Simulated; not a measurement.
# How long does CCSD(T) take for HfIClF2?

HfIClF2 (SMILES [F][Hf]([F])([Cl])[I]) has 5 atoms, and is taken here as neutral and with spin multiplicity 1. A run at the CCSD(T)/def2-TZVPP level (210 basis functions) needed 2.7 min, on 4 threads of an AMD EPYC 7B13 (Zen 3). Every run below took under five minutes.

Neighbour distances: Hf–I 2.70 Å, Hf–Cl 2.33 Å, Hf–F 1.88 Å. Single points, run with an electronic-structure code. Settings: core potential. Each one ran with 4 threads of an AMD EPYC 7B13 (Zen 3).

| Method | Basis | Energy (hartree) | Correlation energy (hartree) | HOMO–LUMO gap (eV) | Dipole (D) | Wall time | Notes |
| --- | --- | --- | --- | --- | --- | --- | --- |
| LDA | def2-TZVPP (210 functions) | −1002.78302 | – | 4.50 | – | 1.1 s |  |
| BLYP-D4 | def2-TZVPP (210 functions) | −1005.97967 | – | 4.52 | – | 1.8 s |  |
| B97M-V | def2-TZVPP (210 functions) | −1005.85978 | – | 5.11 | – | 6.0 s |  |
| r²SCAN-D4 | def2-TZVPP (210 functions) | −1006.09250 | – | 5.06 | 0.27 | 4.1 s | also forces |
| HSE06-D4 | def2-TZVPP (210 functions) | −1005.70122 | – | 5.73 | – | 3.0 s |  |
| LC-ωPBE | def2-TZVPP (210 functions) | −1005.87599 | – | 11.23 | – | 2.2 s |  |
| PBE0-D4 | def2-TZVPP (210 functions) | −1005.71954 | – | 6.49 | – | 2.7 s |  |
| PBE-QIDH | def2-TZVPP (210 functions) | −1005.37922 | – | – | – | 4.7 s | 11 frozen orbitals |
| MP2 | def2-QZVPP (347 functions) | −1004.77774 | −1.78478 | – | – | 9.0 s | 11 frozen orbitals |
| RPA@PBE | def2-TZVPP (210 functions) | −1004.99692 | −2.11040 | – | – | 4.5 s | 11 frozen orbitals |
| CCSD(T) | def2-TZVPP (210 functions) | −1004.48968 | −1.52074 | – | – | 2.7 min | 11 frozen orbitals |

At the same numerical settings on the same kind of machine, PBE-QIDH/def2-TZVPP took about 4.5 times as long as LDA/def2-TZVPP, RPA@PBE/def2-TZVPP about 4.3 times and CCSD(T)/def2-TZVPP about 150 times. No ratio to LDA/def2-TZVPP is drawn for r²SCAN-D4/def2-TZVPP or MP2/def2-QZVPP, since the runs differ in settings.

The CCSD(T)/def2-TZVPP run was launched with `dft run in.yaml --threads 4 --pin off --events-out ev --progress --plain --max-ram 10444MiB`.

Each time is the wall time of a single run on a shared host, where other jobs can slow it. The times of the program are those of a development build of December 2026. Unless noted, its times include a search for a lower state from other starts. Results belong to these settings; their convergence is not shown here.
